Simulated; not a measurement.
# What PBE and CCSD(T) cost for Ca3Te2

Ca3Te2 has 5 atoms, and is taken here as neutral and with spin multiplicity 1. A run at the CCSD(T)/def2-SVP level (124 basis functions) took 12 s, on one NVIDIA H100 GPU and 2 threads of an AMD EPYC 7R13 (Zen 3), building on an earlier run.

Neighbour distances: Ca–Te 2.99 Å, Ca–Ca 3.61 to 3.62 Å. Single points, computed with an electronic-structure code. Settings: no search from other starts; core potential; started from an earlier run.

| Method | Basis | Energy (hartree) | Correlation energy (hartree) | HOMO–LUMO gap (eV) | Wall time | Hardware | Notes |
| --- | --- | --- | --- | --- | --- | --- | --- |
| PBE-D4 | def2-TZVP (208 functions) | −2568.36485 | – | 0.81 | 4.6 s | 2 threads, AMD EPYC 7R13 (Zen 3) |  |
| r²SCAN-D4 | def2-TZVP (208 functions) | −2569.13311 | – | 0.90 | 13 s | 2 threads, AMD EPYC 7R13 (Zen 3) |  |
| CAM-B3LYP-D4 | def2-TZVP (208 functions) | −2569.09332 | – | 2.71 | 12 s | 2 threads, AMD EPYC 7R13 (Zen 3) |  |
| PBE0-D4 | def2-TZVP (208 functions) | −2568.53177 | – | 1.58 | 14 s | 2 threads, AMD EPYC 7R13 (Zen 3) | also forces |
| PBE-QIDH | def2-TZVP (208 functions) | −2567.89661 | – | – | 16 s | 2 threads, AMD EPYC 7R13 (Zen 3) | 23 frozen orbitals |
| MP2 | def2-TZVP (208 functions) | −2566.05818 | −1.56758 | – | 14 s | 2 threads, AMD EPYC 7R13 (Zen 3) | 23 frozen orbitals |
| RPA@PBE | def2-TZVP (208 functions) | −2566.55235 | −2.14059 | – | 14 s | 2 threads, AMD EPYC 7R13 (Zen 3) | 23 frozen orbitals |
| CCSD(T) | def2-SVP (124 functions) | −2564.90714 | −0.68801 | – | 12 s | 1 × NVIDIA H100 + 2 threads, AMD EPYC 7R13 (Zen 3) | 23 frozen orbitals |

No ratio to PBE-D4/def2-TZVP is drawn for the higher levels, because of different hardware or settings or a start from an earlier run.

The CCSD(T)/def2-SVP run was launched with `dft run in.yaml --threads 2 --pin off --events-out ev --progress --plain --max-ram 32768MiB --backend cuda --devices 0, --max-vram 18GiB`.

Times are wall-clock times, each measured once on a shared host, where other jobs can slow it. Other jobs may have used the GPU too. The times of the program are those of a development build of December 2026. The results hold for the settings shown, and need not be converged.
